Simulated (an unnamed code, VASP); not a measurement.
TaZn31S32: results and run times by method

The system is a supercell of composition TaZn31S32 with a charge of +3 per cell. A run at the HSE06 level (64 atoms, 1×1×1 shifted k mesh) needed 34 s in the unnamed code, on one NVIDIA GB300 GPU and 8 threads of an Arm Neoverse V2.

Cell: 64 atoms, edges of 10.713 Å, angles of 90°, 19.21 Å³ per atom. Single point with forces, populations and analysis of states, computed with the unnamed code. Settings: plane waves to 420 eV with PAW; a 1×1×1 shifted k mesh; no spin polarisation; symmetry off. HSE06 took 34 s on one NVIDIA GB300 GPU and 8 threads of an Arm Neoverse V2. Result: gap 2.23 eV, largest force 0.277 eV/Å.

The cell is the same as above. Single point with forces, stress and fields on a grid, run with VASP 6.6.1. Settings: plane waves to 400 eV with PAW (S, Ta_pv, Zn); a 1×1×1 shifted k mesh; no spin polarisation; symmetry off. PBEsol result: largest force 0.100 eV/Å.

The HSE06 run was launched with:
    dft run in.yaml --threads 8 --pin off --max-ram 118750MiB --runs-dir r --events-out ev --progress --plain --backend cuda --devices 0,

Each time is the wall time of a single run on a host shared with other jobs, which makes it rough. Other jobs may have used the GPU too. The unnamed code was a development build of December 2026, and later builds may differ in speed. Gaps lie between the cell's highest filled and lowest empty level on the k mesh. Results belong to these settings; their convergence is not shown here.
